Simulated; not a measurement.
# C5H5NS3 at 3 levels of theory: results, times and hardware

C5H5NS3 (SMILES CC1(C#N)CSC(=S)S1) has 14 atoms, and is taken here as neutral and with spin multiplicity 1. A run at the CCSD(T)/def2-SVP level (163 basis functions) finished in 56 s, on 4 threads of an Arm Neoverse V1. Every run below took under a minute.

Neighbour distances: C–S 1.63 to 1.88 Å, C–N 1.16 Å, C–C 1.47 to 1.55 Å, C–H 1.10 Å. Single points, computed with an electronic-structure code. Hardware for each run: 4 threads of an Arm Neoverse V1.

| Method | Basis | Energy (hartree) | Correlation energy (hartree) | Wall time | Notes |
| --- | --- | --- | --- | --- | --- |
| MP2 | def2-TZVPP (382 functions) | −1440.90335 | −1.51947 | 21 s | 21 frozen orbitals |
| CCSD(T) | def2-SVP (163 functions) | −1440.02067 | −1.33320 | 56 s | 21 frozen orbitals |

No cost ratio is given, since the runs differ in settings.

Another geometry was used too. Neighbour distances: C–S 1.62 to 1.87 Å, C–N 1.14 Å, C–C 1.45 to 1.52 Å, C–H 1.09 Å. Single point, run with an electronic-structure code. Settings: def2-SVP (163 functions); no search from other starts. r²SCAN-D4 took 3.0 s on 4 threads of an Arm Neoverse V1. Result: energy −1442.07214 hartree.

The CCSD(T)/def2-SVP run was launched with `dft run input.yaml --threads 4 --pin off --max-ram 7830MiB --events-out events.jsonl --progress --plain --runs-dir runs`.

Times are wall-clock times, each measured once on a host shared with other jobs, which makes it rough. The times of the program are those of a development build of December 2026. Unless noted, its times include a search for a lower state from other starts. Results belong to these settings; their convergence is not shown here.
